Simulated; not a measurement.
The cost of calculations on B2GeH4Cl2

B2GeH4Cl2 has 9 atoms, and is taken here as neutral and with spin multiplicity 1. A run at the r²SCAN-D4/def2-SVP level (116 basis functions) took 2.6 s, on 2 threads of an Intel Xeon Platinum 8488C (Sapphire Rapids). Every run below took under ten seconds.

Neighbour distances: Ge–Cl 2.17 Å, B–B 1.61 Å, B–H 1.17 to 1.18 Å. No bond of normal length joins B2H4 and GeCl2, which come within 2.94 Å. Single points, run with an electronic-structure code. Each run used 2 threads of an Intel Xeon Platinum 8488C (Sapphire Rapids).

Method     Basis                     Energy (hartree)  HOMO–LUMO gap (eV)  Wall time  Notes
r²SCAN-D4  def2-SVP (116 functions)  −3048.82386       3.16                2.6 s      no search from other starts
HF         STO-3G (50 functions)     −3012.01137       –                   0.49 s

No cost ratio is given, since the runs differ in settings.

The r²SCAN-D4/def2-SVP run was launched with:
    dft run input.yaml --threads 2 --pin off --max-ram 4350MiB --events-out events.jsonl --progress --plain --runs-dir runs

Times are wall-clock times, each measured once on a shared host, where other jobs can slow it. The program was a development build of December 2026, and later builds may differ in speed. Unless noted, its times include a search for a lower state from other starts. The results hold for the settings shown, and need not be converged.
